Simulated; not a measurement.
# What PBE and PBE0 cost for C27H18N2Te6

C27H18N2Te6 has 53 atoms, and is taken here with a charge of −1 and with spin multiplicity 2. A run at the PBE0-D4/def2-SVP level (652 basis functions) finished in 30 s, on one NVIDIA H100 GPU and 2 threads of an AMD EPYC 7R13 (Zen 3).

Neighbour distances: C–Te 2.10 to 2.12 Å, C–N 1.17 to 1.45 Å, C–C 1.39 to 1.43 Å, C–H 1.09 to 1.11 Å. Single points, run with an electronic-structure code. Settings: def2-SVP (652 functions); unrestricted; no search from other starts; density fitting; core potential. Hardware for each run: one NVIDIA H100 GPU and 2 threads of an AMD EPYC 7R13 (Zen 3).

| Method | Energy (hartree) | Wall time | Notes |
| --- | --- | --- | --- |
| BLYP-D4 | −2755.83055 | 15 s | started from an earlier run |
| PBE-D4 | −2755.07571 | 11 s | started from an earlier run |
| PBE0-D4 | −2755.21829 | 30 s |  |

No ratio to PBE-D4 is drawn for PBE0-D4, since the runs differ in settings.

The starting geometry is the same as above. Geometry optimisation, computed with an electronic-structure code. Settings: def2-SVP (652 functions); unrestricted; no search from other starts; density fitting; core potential. r²SCAN-D4 took 71 s on one NVIDIA H100 GPU and 2 threads of an AMD EPYC 7R13 (Zen 3). Result: energy −2756.42858 hartree.

The PBE0-D4 run was launched with `dft run in.yaml --threads 2 --pin off --events-out ev --progress --plain --max-ram 32768MiB --backend cuda --devices 0, --max-vram 18GiB`.

Times are wall-clock times, each measured once on a shared host, where other jobs can slow it. Other jobs may have used the GPU too. The times of the program are those of a development build of December 2026. The results hold for the settings shown, and need not be converged.
